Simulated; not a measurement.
# The cost of calculations on Be10Zn2O12

The system is an interface cell of composition Be10Zn2O12. A run at the HSE06 level (24 atoms, 3×4×1 k mesh) needed 8.3 s, on one NVIDIA GB300 GPU and 8 threads of an Arm Neoverse V2. Every run below took under a minute.

Cell: 24 atoms, edges of 4.347, 2.693 and 14.985 Å, angles of 90°. Single point with forces, populations and analysis of states, computed with an electronic-structure code. Settings: plane waves to 420 eV with PAW; a 3×4×1 k mesh; no spin polarisation. HSE06 took 8.3 s on one NVIDIA GB300 GPU and 8 threads of an Arm Neoverse V2. Result: gap 4.98 eV, largest force 0.067 eV/Å.

Another structure of this composition, at the start: 24 atoms, edges of 4.347, 2.693 and 14.806 Å, angles of 90°. Relaxation of the atoms and part of the cell, computed with an electronic-structure code. Further output: populations. Settings: plane waves to 420 eV with PAW; a 4×6×1 k mesh; no spin polarisation. PBEsol took 10 s on one NVIDIA GB300 GPU and 8 threads of an Arm Neoverse V2. Result: gap 3.11 eV.

The HSE06 run was launched with `dft run in.yaml --threads 8 --pin off --max-ram 118750MiB --runs-dir r --events-out ev --progress --plain --backend cuda --devices 0,`.

Each time is the wall time of a single run on a shared host, where other jobs can slow it. Other jobs may have used the GPU too. The times of the program are those of a development build of December 2026. Gaps lie between the cell's highest filled and lowest empty level on the k mesh. The results hold for the settings shown, and need not be converged.
